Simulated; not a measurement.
Timings for Si31O: PBE, HSE06 and more

The system is a supercell of composition Si31O with a charge of −2 per cell. A run at the HSE06 level (32 atoms, 1×1×1 shifted k mesh) finished in 56 s, on one NVIDIA H100 GPU and 2 threads of an AMD EPYC 7R13 (Zen 3), building on an earlier run.

Cell: 32 atoms, edges of 9.474 Å, angles of 109.5°, 20.46 Å³ per atom. Single points with forces, run with an electronic-structure code. Settings: spin-polarised; total moment held. Each one ran with one NVIDIA H100 GPU and 2 threads of an AMD EPYC 7R13 (Zen 3).

Method  Basis        k mesh         Gap (eV)  Largest force (eV/Å)  Net moment (μB)  Wall time  Notes
PBE     PAW, 420 eV  1×1×1          0.15      0.592                 2.00             28 s       started from an earlier run
r²SCAN  PAW, 500 eV  1×1×1 shifted  none      0.308                 2.00             29 s
HSE06   PAW, 420 eV  1×1×1 shifted  0.19      0.408                 2.00             56 s       started from an earlier run; also populations, field gradients and analysis of states

No ratio to PBE is drawn for r²SCAN or HSE06, since the runs differ in settings. At one k point in this cell, the results of HSE06 may be off. A busy host probably lengthened the run of r²SCAN.

Times are wall-clock times, each measured once on a host shared with other jobs, which makes it rough. Other jobs may have used the GPU too. The times of the program are those of a development build of December 2026. With spin, its times can include a search for a lower state. Gaps lie between the cell's highest filled and lowest empty level on the k mesh. The 1×1×1 mesh is coarse, and a denser one would cost more. The results hold for the settings shown, and need not be converged.
